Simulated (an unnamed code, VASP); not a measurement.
# TlAsF4: PBEsol and r²SCAN

The system is a crystal of composition TlAsF4. A relaxation of cell and atoms at the r²SCAN+rVV10 level (6 atoms, 4×4×4 k mesh) took 96 min in VASP, with 1 MPI rank on an Intel Xeon.

Starting cell: 6 atoms, space group I-4, edges of 7.476 Å, angles of 121.4°, 121.4° and 87.5°, 48.14 Å³ per atom. Relaxation of cell and atoms, run with VASP 6.6.1. Settings: plane waves to 660 eV with PAW (As, F, Tl_d); a 4×4×4 k mesh; no spin polarisation. r²SCAN+rVV10 took 96 min with 1 MPI rank on an Intel Xeon. Result: relaxed volume 47.95 Å³/atom, gap 3.58 eV.

The time of r²SCAN+rVV10 includes a first relaxation with PBE, which took 26 min.

Starting cell: 6 atoms, space group I-4, edges of 5.274 Å, angles of 123.8°, 123.8° and 83.5°, 16.17 Å³ per atom. Relaxation of cell and atoms, computed with the unnamed code. Settings: plane waves to 420 eV with PAW; a 6×6×6 k mesh; no spin polarisation; PBEsol. Result: relaxed volume 48.14 Å³/atom, gap 3.26 eV.

Each step of the r²SCAN+rVV10 run was launched with `mpirun -np 1 vasp_std > vasp.out`.

Each time is the wall time of a single run on a host shared with other jobs, which makes it rough. The unnamed code was a development build of December 2026. Gaps are read on the k mesh, which can miss the band edges. The results hold for the settings shown, and need not be converged.
